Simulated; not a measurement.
# The cost of calculations on C2Si3

C2Si3 has 5 atoms, and is taken here as neutral and with spin multiplicity 5, which need not be its ground state. A run at the CCSD(T)/def2-TZVPP level (188 basis functions) finished in 48 s, on 4 threads of an Intel Xeon at 2.8 GHz, building on an earlier run. Every run below took under a minute.

Neighbour distances: Si–Si 2.38 to 2.43 Å, Si–C 1.82 to 2.30 Å, C–C 1.30 Å. Single points, run with an electronic-structure code. Settings: unrestricted; no search from other starts; started from an earlier run. Each one ran with 4 threads of an Intel Xeon at 2.8 GHz.

| Method | Basis | Energy (hartree) | Correlation energy (hartree) | Wall time | Notes |
| --- | --- | --- | --- | --- | --- |
| PBE-D4 | def2-TZVP (173 functions) | −944.00170 | – | 1.9 s |  |
| r²SCAN-D4 | def2-TZVP (173 functions) | −944.39753 | – | 3.9 s |  |
| HF | def2-TZVP (173 functions) | −942.36212 | – | 4.2 s |  |
| BHLYP-D4 | def2-TZVP (173 functions) | −944.46233 | – | 3.0 s |  |
| PBE0-D4 | def2-TZVP (173 functions) | −944.06519 | – | 2.8 s |  |
| MP2 | def2-TZVP (173 functions) | −942.90425 | −0.54211 | 2.9 s | 17 frozen orbitals |
| CCSD(T) | def2-TZVPP (188 functions) | −942.99365 | −0.63129 | 48 s | 17 frozen orbitals |

No ratio to PBE-D4/def2-TZVP is drawn for the higher levels, because of different settings or a start from an earlier run. ⟨S²⟩ of the unrestricted determinant reaches 6.29, against 6.00 for a pure spin state.

The CCSD(T)/def2-TZVPP run was launched with `dft run in.yaml --threads 4 --pin off --events-out ev --progress --plain --max-ram 4787MiB`.

Times are wall-clock times, each measured once on a shared host, where other jobs can slow it. The times of the program are those of a development build of December 2026. Results belong to these settings; their convergence is not shown here.
